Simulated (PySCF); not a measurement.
# C5H13BGe at 2 levels of theory: results, times and hardware

C5H13BGe (SMILES C[B](C)[GeH]1[CH2]C[CH2]1) has 20 atoms, and is taken here as neutral and with spin multiplicity 1. An NMR calculation at the PBE0/pcSseg-1 level (208 basis functions) finished in 67 s in PySCF, on 1 thread of an Arm Neoverse N1. Every run below took under five minutes.

Neighbour distances include: Ge–C 1.99 to 2.00 Å, B–Ge 2.08 Å, C–C 1.54 to 1.55 Å, B–C 1.57 Å. TDDFT calculation with polarisability, computed with PySCF 2.14.0 (with in-house routines). Settings: def2-SVPD (262 functions); density fitting; continuum solvent, cyclohexane. CAM-B3LYP (6 singlets) took 2.1 min on 1 thread of an Arm Neoverse N1. Result: lowest singlet excitation 4.33 eV, HOMO–LUMO gap 8.00 eV.

The geometry is the same as above. NMR calculation, computed with PySCF 2.14.0 (with in-house routines). Settings: pcSseg-1 (208 functions); density fitting; continuum solvent, methanol. PBE0 took 67 s on 1 thread of an Arm Neoverse N1. Result: mean C shielding 163.9 ppm, mean H shielding 29.29 ppm, HOMO–LUMO gap 5.68 eV.

Each time is the wall time of a single run on a host shared with other jobs, which makes it rough. Results belong to these settings; their convergence is not shown here.
